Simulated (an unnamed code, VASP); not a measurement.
# SrTi2 at 2 levels of theory: results, times and hardware

The system is a crystal of composition SrTi2. A relaxation of cell and atoms at the r²SCAN level (6 atoms, 4×4×4 k mesh) needed 30 s in the unnamed code, on 1 thread of an Arm Neoverse V2.

Starting cell: 6 atoms, space group Fd-3m, edges of 5.740 Å, angles of 60°, 22.29 Å³ per atom. Relaxation of cell and atoms, run with the unnamed code. Settings: plane waves to 500 eV with PAW; a 4×4×4 k mesh; no spin polarisation. r²SCAN took 30 s on 1 thread of an Arm Neoverse V2. Result: relaxed volume 26.33 Å³/atom, no gap.

Another cell: 6 atoms, space group Fd-3m, edges of 6.049 Å, angles of 60°, 26.08 Å³ per atom. Single point with fields on a grid, run with VASP 6.6.1. Settings: plane waves to 500 eV with PAW (Sr_sv, Ti_sv); an 8×8×8 k mesh; no spin polarisation; PBE with 1 MPI rank on an AMD EPYC (Zen 5). Result: no gap, pressure −0.1 GPa.

The r²SCAN run was launched with `dft run input.yaml --threads 1 --pin off --max-ram 2560MiB --backend cpu --events-out ev --progress --plain --runs-dir out`.

Each time is the wall time of a single run on a host shared with other jobs, which makes it rough. The times of the unnamed code are those of a development build of December 2026. The results hold for the settings shown, and need not be converged.
